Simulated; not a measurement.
# Si30H34 at 2 levels of theory: results, times and hardware

Si30H34 has 64 atoms, and is taken here with a charge of −1 and with spin multiplicity 2. A run at the PBE0-D4/def2-SVP level (710 basis functions) took 17 s, on one NVIDIA H100 GPU and 4 threads of an AMD EPYC 7R13 (Zen 3). Every run below took under a minute.

Neighbour distances: Si–Si 2.35 to 2.37 Å, Si–H 1.51 Å. Single points, computed with an electronic-structure code. Settings: def2-SVP (710 functions); unrestricted; no search from other starts; density fitting. Each run used one NVIDIA H100 GPU and 4 threads of an AMD EPYC 7R13 (Zen 3).

| Method | Energy (hartree) | Wall time | Notes |
| --- | --- | --- | --- |
| PBE-D4 | −8698.74534 | 15 s | started from an earlier run |
| PBE0-D4 | −8699.61846 | 17 s |  |

No cost ratio is given, since the runs differ in settings. The highest filled level lies above zero in at least one run, where the extra charge is then held only by the finite basis.

The PBE0-D4 run was launched with `dft run in.yaml --threads 4 --pin off --events-out ev --progress --plain --max-ram 46080MiB --backend cuda --devices 0, --max-vram 37GiB`.

Times are wall-clock times, each measured once on a host shared with other jobs, which makes it rough. Other jobs may have used the GPU too. The program was a development build of December 2026, and later builds may differ in speed. The results hold for the settings shown, and need not be converged.
